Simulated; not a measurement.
# How long does PBE0 take for CBrF2?

CBrF2 (SMILES F[C-](F)Br) has 4 atoms, and is taken here with a charge of −1 and with spin multiplicity 1. A geometry optimisation at the PBE0-D4/def2-TZVPD level (174 basis functions) needed 31 s, on 2 threads of an AMD EPYC 7R13 (Zen 3). Every run below took under a minute.

Neighbour distances at the start: C–Br 2.45 Å, C–F 1.38 Å. Geometry optimisation, computed with an electronic-structure code. Settings: def2-TZVPD (174 functions). r²SCAN0-D4 took 44 s on 1 thread of an AMD EPYC 9R45 (Zen 5). Result: energy −2811.90773 hartree.

Neighbour distances at the start: C–Br 2.11 Å, C–F 1.40 Å. Geometry optimisation, computed with an electronic-structure code. Settings: def2-TZVPD (174 functions). PBE0-D4 took 31 s on 2 threads of an AMD EPYC 7R13 (Zen 3). Result: energy −2811.52981 hartree.

The PBE0-D4 run was launched with `dft run in.yaml --threads 2 --pin off --events-out ev --progress --plain --max-ram 4352MiB`.

Each time is the wall time of a single run on a host shared with other jobs, which makes it rough. The times of the program are those of a development build of December 2026. Unless noted, its times include a search for a lower state from other starts. Results belong to these settings; their convergence is not shown here.
